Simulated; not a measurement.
# Timings for GaPH6O: r²SCAN and B3LYP

GaPH6O has 9 atoms, and is taken here as neutral and with spin multiplicity 1. A geometry optimisation at the B3LYP-D4/def2-SVP level (94 basis functions) finished in 44 s, on 2 threads of an Arm Neoverse V2. Every run below took under a minute.

Neighbour distances at the start: Ga–O 1.85 Å, Ga–H 1.56 to 1.57 Å, P–H 1.40 to 1.43 Å, O–H 0.97 Å. No bond of normal length joins GaH3O and PH3, which come within 2.28 Å. Geometry optimisation, run with an electronic-structure code. Settings: def2-SVP (94 functions). B3LYP-D4 took 44 s on 2 threads of an Arm Neoverse V2. Result: energy −2344.70908 hartree, dipole 3.56 D.

Neighbour distances at the start: Ga–O 1.79 Å, Ga–H 1.55 to 1.56 Å, P–H 1.43 Å, O–H 0.97 Å. No bond of normal length joins GaH3O and PH3, which come within 2.22 Å. Geometry optimisation, computed with an electronic-structure code. Settings: def2-SVP (94 functions). r²SCAN-D4 took 41 s on 2 threads of an Arm Neoverse N1. Result: energy −2344.54328 hartree, dipole 1.22 D.

The B3LYP-D4 run was launched with `dft run input.yaml --threads 2 --pin off --max-ram 3072MiB --backend cpu --events-out ev --progress --plain --runs-dir out`.

Each time is the wall time of a single run on a shared host, where other jobs can slow it. The times of the program are those of a development build of December 2026. Unless noted, its times include a search for a lower state from other starts. Results belong to these settings; their convergence is not shown here.
